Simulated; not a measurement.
V2O6: results and run times by method

V2O6 has 8 atoms, and is taken here as neutral and with spin multiplicity 1. A run at the CCSD(T)/def2-SVP level (146 basis functions) needed 1.8 min, on 4 threads of an Intel Xeon Platinum 8488C (Sapphire Rapids), building on an earlier run. Every run below took under five minutes.

Neighbour distances: V–V 2.91 Å, V–O 1.56 to 2.04 Å, O–O 1.44 to 1.47 Å. Single points, run with an electronic-structure code. Settings: no search from other starts; started from an earlier run. Hardware for each run: 4 threads of an Intel Xeon Platinum 8488C (Sapphire Rapids).

Method     Basis                      Energy (hartree)  Correlation energy (hartree)  HOMO–LUMO gap (eV)  Dipole (D)  Wall time  Notes
BLYP-D4    def2-TZVP (276 functions)  −2339.49776       –                             0.16                –           15 s
PBE-D4     def2-TZVP (276 functions)  −2338.55561       –                             0.06                3.79        8.0 s      also forces
r²SCAN-D4  def2-TZVP (276 functions)  −2339.13683       –                             0.46                –           15 s
HF         def2-TZVP (276 functions)  −2334.83400       –                             11.76               –           15 s
HSE06-D4   def2-TZVP (276 functions)  −2338.43413       –                             2.16                –           16 s
PBE0-D4    def2-TZVP (276 functions)  −2338.46815       –                             2.95                –           17 s
MP2        def2-TZVP (276 functions)  −2337.06565       −2.23162                      –                   –           50 s       16 frozen orbitals
CCSD(T)    def2-SVP (146 functions)   −2335.83805       −1.84037                      –                   –           1.8 min    16 frozen orbitals

No ratio to PBE-D4/def2-TZVP is drawn for the higher levels, since the runs differ in settings. The T1 diagnostic reaches 0.060, so coupled cluster is less dependable here than usual.

The CCSD(T)/def2-SVP run was launched with:
    dft run in.yaml --threads 4 --pin off --events-out ev --progress --plain --max-ram 4787MiB

Each time is the wall time of a single run on a shared host, where other jobs can slow it. The times of the program are those of a development build of December 2026. The results hold for the settings shown, and need not be converged.
